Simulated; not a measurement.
# The cost of calculations on K3InBr6

The system is a crystal of composition K3InBr6. A run at the r²SCAN level (10 atoms, 4×4×4 k mesh) needed 56 s, on 2 threads of an Intel Xeon at 2.7 GHz.

Cell: 10 atoms, space group Fm-3m, edges of 8.232 Å, angles of 60°, 39.45 Å³ per atom. Single points with forces, stress, Bader charges and fields on a grid, computed with an electronic-structure code. Settings: plane waves to 500 eV with PAW; a 4×4×4 k mesh; no spin polarisation. Each one ran with 2 threads of an Intel Xeon at 2.7 GHz.
- PBE: 49 s; gap 2.39 eV, pressure −0.1 GPa, largest force 0.001 eV/Å
- r²SCAN: 56 s; gap 2.93 eV, pressure −0.8 GPa, largest force 0.116 eV/Å

No cost ratio is given, since the runs differ in settings. From PBE to r²SCAN the gap goes from 2.39 to 2.93 eV.

The r²SCAN run was launched with `dft run input.yaml --threads 2 --pin off --max-ram 4096MiB --backend cpu --events-out ev --progress --plain --runs-dir out`.

Times are wall-clock times, each measured once on a shared host, where other jobs can slow it. The program was a development build of December 2026, and later builds may differ in speed. Gaps are read on the k mesh, which can miss the band edges. The results hold for the settings shown, and need not be converged.
